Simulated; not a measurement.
C6H18N3Ti: results and run times by method

C6H18N3Ti has 28 atoms, and is taken here as neutral and with spin multiplicity 2. A run at the CCSD(T)/def2-SVP level (233 basis functions) finished in 27 s, on one NVIDIA H100 GPU and 4 threads of an AMD EPYC 7R13 (Zen 3). Every run below took under a minute.

Neighbour distances: Ti–N 1.91 Å, Ti–C 2.95 Å, C–N 1.44 Å, C–H 1.10 to 1.11 Å. Single points, run with an electronic-structure code. Settings: unrestricted. Each one ran with one NVIDIA H100 GPU and 4 threads of an AMD EPYC 7R13 (Zen 3).

Method     Basis                     Energy (hartree)  Wall time  Notes
LDA        def2-TZVPP                −1247.75541       5.4 s      also forces
PBE-D4     def2-TZVPP                −1252.66077       6.7 s      also forces
B97M-V     def2-TZVPP                −1253.15174       13 s       also forces
r²SCAN-D4  def2-TZVPP                −1253.12640       6.7 s      also forces
B3LYP-D4   def2-TZVPP                −1253.46195       7.1 s      also forces
PBE0-D4    def2-TZVPP                −1252.71489       6.0 s      also forces
ωB97M-V    def2-TZVPP                −1253.10915       18 s       also forces
B2PLYP     def2-TZVPP                −1252.85317       8.6 s
MP2        def2-TZVPP                −1251.71595       8.2 s
CCSD(T)    def2-SVP (233 functions)  −1250.89961       27 s

No ratio to PBE-D4/def2-TZVPP is drawn for the higher levels, because of different settings or searches for a lower state.

Times are wall-clock times, each measured once on a host shared with other jobs, which makes it rough. Other jobs may have used the GPU too. The program was a development build of December 2026, and later builds may differ in speed. Unless noted, its times include a search for a lower state from other starts. Results belong to these settings; their convergence is not shown here.
